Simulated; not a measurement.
# What HF and r²SCAN cost for C5H3

C5H3 (SMILES [C-]#CC=C=C) has 8 atoms, and is taken here with a charge of −1 and with spin multiplicity 1. A run at the r²SCAN-D4/def2-SVPD level (124 basis functions) finished in 1.9 s, on 2 threads of an Arm Neoverse V2. Every run below took under ten seconds.

Neighbour distances: C–C 1.24 to 1.43 Å, C–H 1.09 to 1.10 Å. Single points, computed with an electronic-structure code. Hardware for each run: 2 threads of an Arm Neoverse V2.

| Method | Basis | Energy (hartree) | Wall time | Notes |
| --- | --- | --- | --- | --- |
| r²SCAN-D4 | def2-SVPD (124 functions) | −191.93605 | 1.9 s | no search from other starts |
| HF | STO-3G (28 functions) | −188.38311 | 0.10 s |  |

No ratio is drawn from the two times, since the runs differ in settings.

The r²SCAN-D4/def2-SVPD run was launched with `dft run input.yaml --threads 2 --pin off --max-ram 4350MiB --events-out events.jsonl --progress --plain --runs-dir runs`.

Each time is the wall time of a single run on a shared host, where other jobs can slow it. The times of the program are those of a development build of December 2026. Unless noted, its times include a search for a lower state from other starts. Results belong to these settings; their convergence is not shown here.
